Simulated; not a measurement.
What PBE and PBE0 cost for C4H13GeN

C4H13GeN has 19 atoms, and is taken here as neutral and with spin multiplicity 3, which need not be its ground state. A run at the PBE0/def2-TZVP level (281 basis functions) took 12 s, on 4 threads of an Intel Xeon at 2.7 GHz. Every run below took under a minute.

Neighbour distances include: Ge–N 1.85 Å, Ge–C 1.95 to 1.96 Å, C–N 1.45 Å, C–C 1.52 Å. Single points, run with an electronic-structure code. Settings: def2-TZVP (281 functions); unrestricted; no search from other starts. Each one ran with 4 threads of an Intel Xeon at 2.7 GHz.

Method     Energy (hartree)  Wall time  Notes
PBE-D4     −2291.30268       7.0 s      started from an earlier run
r²SCAN-D4  −2291.76444       12 s       started from an earlier run
PBE0       −2291.37246       12 s

No ratio to PBE-D4 is drawn for r²SCAN-D4 or PBE0, because of different settings or a start from an earlier run.

The PBE0 run was launched with:
    dft run in.yaml --threads 4 --pin off --events-out ev --progress --plain --max-ram 4787MiB

Each time is the wall time of a single run on a host shared with other jobs, which makes it rough. The program was a development build of December 2026, and later builds may differ in speed. Results belong to these settings; their convergence is not shown here.
